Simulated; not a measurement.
# Timings for MgSi3: PBE, CCSD(T) and more

MgSi3 has 4 atoms, and is taken here as neutral and with spin multiplicity 5, which need not be its ground state. A run at the CCSD(T)/def2-TZVPP level (158 basis functions) finished in 71 s, on 4 threads of an Arm Neoverse V1, building on an earlier run. Every run below took under five minutes.

Neighbour distances: Si–Si 2.19 to 2.53 Å, Mg–Si 2.65 to 2.80 Å. Single points, run with an electronic-structure code. Settings: unrestricted; no search from other starts. Each one ran with 4 threads of an Arm Neoverse V1.

| Method | Basis | Energy (hartree) | Correlation energy (hartree) | Wall time | Notes |
| --- | --- | --- | --- | --- | --- |
| PBE-D4 | def2-TZVP (143 functions) | −1067.88433 | – | 2.5 s | started from an earlier run |
| B97M-V | def2-TZVP (143 functions) | −1068.16030 | – | 10 s | started from an earlier run |
| r²SCAN-D4 | def2-TZVP (143 functions) | −1068.32680 | – | 8.0 s | started from an earlier run |
| HF | 6-31G (52 functions) | −1066.12268 | – | 0.35 s |  |
| LC-ωPBE | def2-TZVP (143 functions) | −1068.02046 | – | 8.0 s | started from an earlier run |
| PBE0-D4 | def2-TZVP (143 functions) | −1067.96731 | – | 4.1 s | started from an earlier run |
| r²SCAN0-D4 | def2-TZVP (143 functions) | −1068.30395 | – | 9.5 s | started from an earlier run |
| PBE-QIDH | def2-TZVP (143 functions) | −1067.64871 | – | 7.0 s | 16 frozen orbitals; started from an earlier run |
| MP2 | def2-TZVP (143 functions) | −1066.74021 | −0.46203 | 2.8 s | 16 frozen orbitals; started from an earlier run |
| RPA@PBE | def2-TZVP (143 functions) | −1067.04872 | −0.82362 | 3.8 s | 16 frozen orbitals; started from an earlier run |
| CCSD(T) | def2-TZVPP (158 functions) | −1066.81672 | −0.53834 | 71 s | 16 frozen orbitals; started from an earlier run |

No ratio to PBE-D4/def2-TZVP is drawn for the higher levels, because of different settings or a start from an earlier run. ⟨S²⟩ of the unrestricted determinant reaches 6.40, against 6.00 for a pure spin state. The T1 diagnostic reaches 0.048, so coupled cluster is less dependable here than usual.

The CCSD(T)/def2-TZVPP run was launched with `dft run in.yaml --threads 4 --pin off --events-out ev --progress --plain --max-ram 3916MiB`.

Each time is the wall time of a single run on a shared host, where other jobs can slow it. The program was a development build of December 2026, and later builds may differ in speed. The results hold for the settings shown, and need not be converged.
